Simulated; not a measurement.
# How long does HSE06 take for Mg?

The system is a periodic cell of composition Mg. A run at the HSE06 level (1 atom, 1×1×1 k mesh) took 11 s, on 4 threads of an Arm Neoverse V1. Every run below took under five minutes.

Cell: 1 atom, edges of 14.000, 14.400 and 14.800 Å, angles of 90°. Single points, computed with an electronic-structure code. Settings: a 1×1×1 k mesh; spin-polarised; symmetry off.

| Method | Basis | Gap (eV) | Wall time | Hardware | Notes |
| --- | --- | --- | --- | --- | --- |
| BLYP | PAW (another set), 420 eV | 3.38 | 15 s | 4 threads, Arm Neoverse V1 |  |
| PBE | PAW (another set), 420 eV | 3.38 | 14 s | 4 threads, Arm Neoverse V1 | also fields on a grid |
| r²SCAN | PAW (another set), 500 eV | 3.65 | 3.8 min | 4 threads, AMD EPYC 9R45 (Zen 5) | also fields on a grid |
| HSE06 | PAW (another set), 420 eV | 3.92 | 11 s | 4 threads, Arm Neoverse V1 |  |
| PBE0 | PAW (another set), 420 eV | 4.63 | 11 s | 4 threads, Arm Neoverse V1 |  |

No ratio to PBE is drawn for r²SCAN, HSE06 or PBE0, since the runs differ in hardware or settings.

The HSE06 run was launched with `dft run input.yaml --threads 4 --pin off --max-ram 10240MiB --backend cpu --events-out ev --progress --plain --runs-dir out`.

Times are wall-clock times, each measured once on a shared host, where other jobs can slow it. The program was a development build of December 2026, and later builds may differ in speed. With spin, its times can include a search for a lower state. Gaps lie between the cell's highest filled and lowest empty level on the k mesh. Some runs may not have reached the lowest state. Results belong to these settings; their convergence is not shown here.
